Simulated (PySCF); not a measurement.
How long does PBE0 take for RaH2OF2?

RaH2OF2 has 6 atoms, and is taken here as neutral and with spin multiplicity 1. A run at the PBE0 level (92 basis functions) needed 3.1 s in PySCF, on 2 threads of an Arm Neoverse V1, building on an earlier run. Every run below took under ten seconds.

Neighbour distances: Ra–F 2.32 to 2.33 Å, Ra–O 3.02 Å, O–H 0.97 Å. Single points with forces, computed with PySCF 2.14.0. Settings: Ra CRENBL with ECP78, F def2-SVP, O def2-SVP, H def2-SVP (92 functions); density fitting; started from an earlier run. Hardware for each run: 2 threads of an Arm Neoverse V1.

Method  Energy (hartree)  HOMO–LUMO gap (eV)  Dipole (D)  Wall time
HF      −298.55699        11.92               12.01       1.6 s
PBE0    −299.84561        5.53                11.03       3.1 s
TPSSh   −300.10168        4.32                10.83       4.7 s
ωB97X   −300.04704        9.57                11.27       3.8 s

No ratio to HF is drawn for PBE0, TPSSh or ωB97X, because of a start from an earlier run.

The PBE0 run was launched with:
    OMP_NUM_THREADS=2 python run.py

Times are wall-clock times, each measured once on a shared host, where other jobs can slow it. The results hold for the settings shown, and need not be converged.
